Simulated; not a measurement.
Mg4: results and run times by method

Mg4 has 4 atoms, and is taken here with a charge of −1 and with spin multiplicity 2. A run at the CCSD(T)/def2-TZVPPD level (140 basis functions) finished in 3.1 min, on 4 threads of an Arm Neoverse V1, building on an earlier run. Every run below took under five minutes.

Neighbour distances: Mg–Mg 3.06 Å. Single points, run with an electronic-structure code. Settings: unrestricted; no search from other starts. Each one ran with 4 threads of an Arm Neoverse V1.

Method    Basis                        Energy (hartree)  Correlation energy (hartree)  Wall time  Notes
PBE       def2-TZVPD (140 functions)   −799.86208        –                             2.7 s      started from an earlier run
revPBE    def2-TZVPD (140 functions)   −800.17585        –                             3.2 s      started from an earlier run
r²SCAN    def2-TZVPD (140 functions)   −800.23424        –                             8.5 s      started from an earlier run
HF        6-31G (52 functions)         −798.37162        –                             0.30 s
LC-ωPBE   def2-TZVPD (140 functions)   −800.00461        –                             9.5 s      started from an earlier run
PBE0      def2-TZVPD (140 functions)   −799.92881        –                             4.7 s      started from an earlier run
ωB97M-V   def2-TZVPD (140 functions)   −800.28286        –                             20 s       started from an earlier run
PBE-QIDH  def2-mTZVP (56 functions)    −799.57549        –                             2.6 s      4 frozen orbitals; also forces
MP2       def2-TZVPD (140 functions)   −799.21802        −0.78312                      4.4 s      4 frozen orbitals; started from an earlier run
RPA@PBE   def2-TZVPD (140 functions)   −799.66616        −1.26399                      6.0 s      4 frozen orbitals; started from an earlier run
CCSD(T)   def2-TZVPPD (140 functions)  −799.29612        −0.86122                      3.1 min    4 frozen orbitals; started from an earlier run

No ratio to PBE/def2-TZVPD is drawn for the higher levels, because of different settings or a start from an earlier run. The highest filled level lies above zero in at least one run, where the extra charge is then held only by the finite basis. ⟨S²⟩ of the unrestricted determinant reaches 1.61, against 0.75 for a pure spin state. The T1 diagnostic reaches 0.050, so coupled cluster is less dependable here than usual.

The CCSD(T)/def2-TZVPPD run was launched with:
    dft run in.yaml --threads 4 --pin off --events-out ev --progress --plain --max-ram 3916MiB

Each time is the wall time of a single run on a shared host, where other jobs can slow it. The program was a development build of December 2026, and later builds may differ in speed. The results hold for the settings shown, and need not be converged.
